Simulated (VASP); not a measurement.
# Timings for K2ZnSnF6: PBE, r²SCAN and more

The system is a supercell of composition K2ZnSnF6. A run at the r²SCAN level (10 atoms, 2×2×2 shifted k mesh) needed 4.3 min in VASP, with 1 MPI rank on an Intel Xeon Platinum 8259CL (Cascade Lake). Every run below took under five minutes.

Cell: 10 atoms, edges of 8.105, 4.052 and 4.052 Å, angles of 90°, 13.31 Å³ per atom. Single points with forces and stress, run with VASP 6.6.1. Settings: plane waves to 520 eV with PAW (F, K_sv, Sn_d, Zn); a 2×2×2 shifted k mesh; no spin polarisation. Hardware for each run: 1 MPI rank on an Intel Xeon Platinum 8259CL (Cascade Lake).

| Method | Gap (eV) | Pressure (GPa) | Largest force (eV/Å) | Wall time |
| --- | --- | --- | --- | --- |
| PBE | 2.58 | 29.4 | 4.843 | 61 s |
| PBEsol | 2.55 | 24.4 | 4.677 | 67 s |
| r²SCAN | 2.76 | 25.5 | 5.027 | 4.3 min |

At the same numerical settings on the same kind of machine, r²SCAN took about 4.2 times as long as PBE. From PBE to r²SCAN the gap goes from 2.58 to 2.76 eV. The forces show that the atoms are well away from equilibrium. The time of r²SCAN includes a first step with PBE, which took 66 s.

Each step of the r²SCAN run was launched with `mpirun -np 1 vasp_std > vasp.out`.

Each time is the wall time of a single run on a host shared with other jobs, which makes it rough. Gaps lie between the cell's highest filled and lowest empty level on the k mesh. The 2×2×2 mesh is coarse, and a denser one would cost more. Results belong to these settings; their convergence is not shown here.
